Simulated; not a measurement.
# C6H6BOP: results and run times by method

C6H6BOP (SMILES Bc1ccc(C=O)pc1) has 15 atoms, and is taken here as neutral and with spin multiplicity 1. A run at the r²SCAN-D4/def2-SVP level (160 basis functions) took 3.6 s, on 2 threads of an Arm Neoverse V2. Every run below took under ten seconds.

Neighbour distances include: C–P 1.74 to 1.76 Å, C–O 1.21 Å, C–C 1.38 to 1.46 Å, B–C 1.55 Å. Single points, run with an electronic-structure code. Hardware for each run: 2 threads of an Arm Neoverse V2.
- r²SCAN-D4 (def2-SVP, 160 functions; no search from other starts): 3.6 s; energy −673.06318 hartree, HOMO–LUMO gap 2.50 eV
- HF (STO-3G, 55 functions): 0.36 s; energy −662.98273 hartree

No ratio is drawn from the two times, since the runs differ in settings.

The r²SCAN-D4/def2-SVP run was launched with `dft run input.yaml --threads 2 --pin off --max-ram 5220MiB --events-out events.jsonl --progress --plain --runs-dir runs`.

Each time is the wall time of a single run on a host shared with other jobs, which makes it rough. The program was a development build of December 2026, and later builds may differ in speed. Unless noted, its times include a search for a lower state from other starts. Results belong to these settings; their convergence is not shown here.
